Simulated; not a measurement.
# The cost of calculations on SnSi2

The system is a crystal of composition SnSi2. A run at the r²SCAN level (6 atoms, 10×10×10 k mesh) needed 52 s, on 1 thread of an Intel Xeon Platinum 8488C (Sapphire Rapids). Every run below took under five minutes.

Cell: 6 atoms, space group Imma, edges of 7.178 Å, angles of 147°, 59.7° and 131.7°, 24.82 Å³ per atom. Single points with forces and stress, run with an electronic-structure code. Settings: a 10×10×10 k mesh; no spin polarisation. Hardware for each run: 1 thread of an Intel Xeon Platinum 8488C (Sapphire Rapids).
- PBE (plane waves to 420 eV with PAW; also bands on a path, DOS, Bader charges and populations): 2.8 min; no gap, pressure 0.0 GPa, largest force 0.004 eV/Å
- r²SCAN (plane waves to 500 eV with PAW): 52 s; no gap, pressure −1.5 GPa, largest force 0.186 eV/Å

No ratio is drawn from the two times, since the runs differ in settings.

The r²SCAN run was launched with `dft run input.yaml --threads 1 --pin off --max-ram 2560MiB --backend cpu --events-out ev --progress --plain --runs-dir out`.

Times are wall-clock times, each measured once on a shared host, where other jobs can slow it. The program was a development build of December 2026, and later builds may differ in speed. The results hold for the settings shown, and need not be converged.
